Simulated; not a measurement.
Timings for CH5BSSi: ωB97X-V and PBE-QIDH

CH5BSSi has 9 atoms, and is taken here with a charge of +1 and with spin multiplicity 2. A run at the PBE-QIDH/def2-SVPD level (131 basis functions) needed 21 s, on 2 threads of an Arm Neoverse V2.

Neighbour distances include: Si–S 2.17 Å, B–S 1.77 Å, Si–C 1.86 Å, B–Si 1.93 Å. Single point with forces, computed with an electronic-structure code. Settings: cc-pVTZ (198 functions); unrestricted; density fitting. ωB97X-V took 21 s on 2 threads of an Arm Neoverse V2. Result: energy −753.25818 hartree.

Another geometry was used too. Neighbour distances include: Si–S 2.28 Å, B–S 1.86 Å, Si–C 1.96 Å, B–Si 2.03 Å. The geometry need not be a minimum. Single point with forces, computed with an electronic-structure code. Settings: def2-SVPD (131 functions); unrestricted. PBE-QIDH (12 frozen orbitals) took 21 s on 2 threads of an Arm Neoverse V2. Result: energy −752.49779 hartree.

The PBE-QIDH/def2-SVPD run was launched with:
    dft run in.yaml --threads 2 --pin off --events-out ev --progress --plain --max-ram 4352MiB

Times are wall-clock times, each measured once on a host shared with other jobs, which makes it rough. The program was a development build of December 2026, and later builds may differ in speed. Unless noted, its times include a search for a lower state from other starts. The results hold for the settings shown, and need not be converged.
